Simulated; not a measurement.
# CH4AlFO at 2 levels of theory: results, times and hardware

CH4AlFO (SMILES [OH][AlH][CH2]F) has 8 atoms, and is taken here as neutral and with spin multiplicity 3, which need not be its ground state. A run at the B2PLYP/def2-mTZVPP level (109 basis functions) needed 17 s, on 2 threads of an Arm Neoverse V1. Every run below took under a minute.

Neighbour distances include: Al–O 1.70 Å, Al–C 1.98 Å, C–F 1.40 Å, Al–H 1.58 Å. Single points with forces, run with an electronic-structure code. Settings: unrestricted. Each one ran with 2 threads of an Arm Neoverse V1.

| Method | Basis | Energy (hartree) | Dipole (D) | Wall time | Notes |
| --- | --- | --- | --- | --- | --- |
| LDA | 6-31++G** (100 functions) | −455.77453 | 1.03 | 6.0 s | scalar-relativistic |
| B2PLYP | def2-mTZVPP (109 functions) | −457.63474 | – | 17 s | 8 frozen orbitals |

No ratio is drawn from the two times, since the runs differ in settings.

The B2PLYP/def2-mTZVPP run was launched with `dft run in.yaml --threads 2 --pin off --events-out ev --progress --plain --max-ram 4352MiB`.

Each time is the wall time of a single run on a shared host, where other jobs can slow it. The times of the program are those of a development build of December 2026. Unless noted, its times include a search for a lower state from other starts. Results belong to these settings; their convergence is not shown here.
